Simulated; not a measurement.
# AlGeSiHF2: results and run times by method

AlGeSiHF2 (SMILES [F][Al]1[GeH]=[Si]1F) has 6 atoms, and is taken here as neutral and with spin multiplicity 1. A run at the r²SCAN-D4/def2-SVP level (101 basis functions) finished in 1.7 s, on 1 thread of an Intel Xeon 6975P-C (Granite Rapids). Every run below took under ten seconds.

Neighbour distances include: Ge–Si 2.51 Å, Al–Ge 2.43 Å, Al–Si 2.46 Å, Si–F 1.68 Å. Single points, computed with an electronic-structure code. Each one ran with 1 thread of an Intel Xeon 6975P-C (Granite Rapids).

| Method | Basis | Energy (hartree) | HOMO–LUMO gap (eV) | Wall time | Notes |
| --- | --- | --- | --- | --- | --- |
| r²SCAN-D4 | def2-SVP (101 functions) | −2808.55148 | 0.79 | 1.7 s | no search from other starts |
| HF | STO-3G (47 functions) | −2772.93095 | – | 0.32 s |  |

No cost ratio is given, since the runs differ in settings.

The r²SCAN-D4/def2-SVP run was launched with `dft run input.yaml --threads 1 --pin off --max-ram 2610MiB --events-out events.jsonl --progress --plain --runs-dir runs`.

Each time is the wall time of a single run on a shared host, where other jobs can slow it. The times of the program are those of a development build of December 2026. Unless noted, its times include a search for a lower state from other starts. The results hold for the settings shown, and need not be converged.
